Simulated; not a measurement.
# B7P7H20 at 2 levels of theory: results, times and hardware

B7P7H20 has 34 atoms, and is taken here with a charge of −1 and with spin multiplicity 2. A run at the PBE0-D4/def2-TZVP level (596 basis functions) took 19 s, on one NVIDIA H100 GPU and 2 threads of an AMD EPYC 7R13 (Zen 3). Every run below took under a minute.

Neighbour distances: B–P 1.94 to 1.97 Å, P–H 1.43 Å, B–H 1.22 to 1.23 Å. Single points, run with an electronic-structure code. Settings: def2-TZVP (596 functions); unrestricted; no search from other starts; density fitting. Each run used one NVIDIA H100 GPU and 2 threads of an AMD EPYC 7R13 (Zen 3).

| Method | Energy (hartree) | Wall time | Notes |
| --- | --- | --- | --- |
| PBE-D4 | −2574.44494 | 22 s | started from an earlier run |
| PBE0-D4 | −2574.71257 | 19 s |  |

No cost ratio is given, since the runs differ in settings. The highest filled level lies above zero in at least one run, where the extra charge is then held only by the finite basis.

The PBE0-D4 run was launched with `dft run in.yaml --threads 2 --pin off --events-out ev --progress --plain --max-ram 32768MiB --backend cuda --devices 0, --max-vram 18GiB`.

Times are wall-clock times, each measured once on a shared host, where other jobs can slow it. Other jobs may have used the GPU too. The times of the program are those of a development build of December 2026. Results belong to these settings; their convergence is not shown here.
